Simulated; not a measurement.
# The cost of calculations on CH5BeNS

CH5BeNS (SMILES [BeH][S]NC) has 9 atoms, and is taken here as neutral and with spin multiplicity 1. A run at the r²SCAN-D4/def2-SVP level (80 basis functions) took 1.4 s, on 2 threads of an AMD EPYC 7R43 (Zen 3). Every run below took under ten seconds.

Neighbour distances include: N–S 1.73 Å, Be–S 1.93 Å, C–N 1.42 Å, N–H 1.01 Å. Single points, computed with an electronic-structure code. Each run used 2 threads of an AMD EPYC 7R43 (Zen 3).
- r²SCAN-D4 (def2-SVP, 80 functions; no search from other starts): 1.4 s; energy −508.46908 hartree
- HF (STO-3G, 29 functions): 0.18 s; energy −501.66087 hartree

No cost ratio is given, since the runs differ in settings.

The r²SCAN-D4/def2-SVP run was launched with `dft run input.yaml --threads 2 --pin off --max-ram 4350MiB --events-out events.jsonl --progress --plain --runs-dir runs`.

Times are wall-clock times, each measured once on a shared host, where other jobs can slow it. The times of the program are those of a development build of December 2026. Unless noted, its times include a search for a lower state from other starts. The results hold for the settings shown, and need not be converged.
